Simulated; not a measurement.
# The cost of calculations on C6Fe

C6Fe has 7 atoms, and is taken here as neutral and with spin multiplicity 1. A run at the B3LYP-D4/def2-TZVP level (231 basis functions) finished in 6.5 s, on 4 threads of an Intel Xeon Platinum 8559C (Emerald Rapids), building on an earlier run. Every run below took under ten seconds.

Neighbour distances: Fe–C 1.74 Å, C–C 1.29 to 1.30 Å. Single points, computed with an electronic-structure code. Settings: def2-TZVP (231 functions); no search from other starts; started from an earlier run. Each one ran with 4 threads of an Intel Xeon Platinum 8559C (Emerald Rapids).
- PBE-D4 (also forces): 2.9 s; energy −1491.50357 hartree, dipole 5.60 D
- r²SCAN-D4: 6.0 s; energy −1491.82986 hartree
- B3LYP-D4: 6.5 s; energy −1492.00901 hartree, HOMO–LUMO gap 1.81 eV
- LC-ωPBE: 5.5 s; energy −1491.49724 hartree, HOMO–LUMO gap 7.14 eV
- PBE0-D4: 6.0 s; energy −1491.42599 hartree, HOMO–LUMO gap 2.53 eV

No ratio to PBE-D4 is drawn for the higher levels, since the runs differ in settings.

The B3LYP-D4 run was launched with `dft run in.yaml --threads 4 --pin off --events-out ev --progress --plain --max-ram 4787MiB`.

Times are wall-clock times, each measured once on a shared host, where other jobs can slow it. The program was a development build of December 2026, and later builds may differ in speed. The results hold for the settings shown, and need not be converged.
